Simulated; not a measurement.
# What PBE and CCSD(T) cost for SbAs3

SbAs3 has 4 atoms, and is taken here as neutral and with spin multiplicity 1. A run at the CCSD(T)/def2-SVP level (122 basis functions) finished in 26 s, on 4 threads of an Intel Xeon at 2.5 GHz, building on an earlier run. Every run below took under a minute.

Neighbour distances: Sb–As 2.63 Å, As–As 2.44 Å. Single points, run with an electronic-structure code. Settings: no search from other starts; core potential; started from an earlier run. Hardware for each run: 4 threads of an Intel Xeon at 2.5 GHz.

| Method | Basis | Energy (hartree) | Correlation energy (hartree) | HOMO–LUMO gap (eV) | Wall time | Notes |
| --- | --- | --- | --- | --- | --- | --- |
| LDA | def2-TZVP (194 functions) | −6937.82931 | – | 3.72 | 6.0 s |  |
| PBE-D4 | def2-TZVP (194 functions) | −6947.02731 | – | 3.75 | 6.0 s |  |
| r²SCAN-D4 | def2-TZVP (194 functions) | −6948.08497 | – | 4.08 | 13 s |  |
| HF | def2-TZVP (194 functions) | −6941.95857 | – | 9.77 | 14 s |  |
| HSE06-D4 | def2-TZVP (194 functions) | −6947.22194 | – | 4.55 | 16 s |  |
| PBE0-D4 | def2-TZVP (194 functions) | −6947.21696 | – | 5.29 | 12 s |  |
| ωB97M-V | def2-TZVP (194 functions) | −6947.59597 | – | 8.76 | 31 s |  |
| MP2 | def2-TZVP (194 functions) | −6943.09611 | −1.13745 | – | 20 s | 31 frozen orbitals |
| RPA@PBE | def2-TZVP (194 functions) | −6943.45630 | −1.57043 | – | 17 s | 31 frozen orbitals |
| CCSD(T) | def2-SVP (122 functions) | −6941.93620 | −0.82870 | – | 26 s | 31 frozen orbitals |

No ratio to PBE-D4/def2-TZVP is drawn for the higher levels, because of different settings or a start from an earlier run.

The CCSD(T)/def2-SVP run was launched with `dft run in.yaml --threads 4 --pin off --events-out ev --progress --plain --max-ram 3916MiB`.

Times are wall-clock times, each measured once on a shared host, where other jobs can slow it. The times of the program are those of a development build of December 2026. The results hold for the settings shown, and need not be converged.
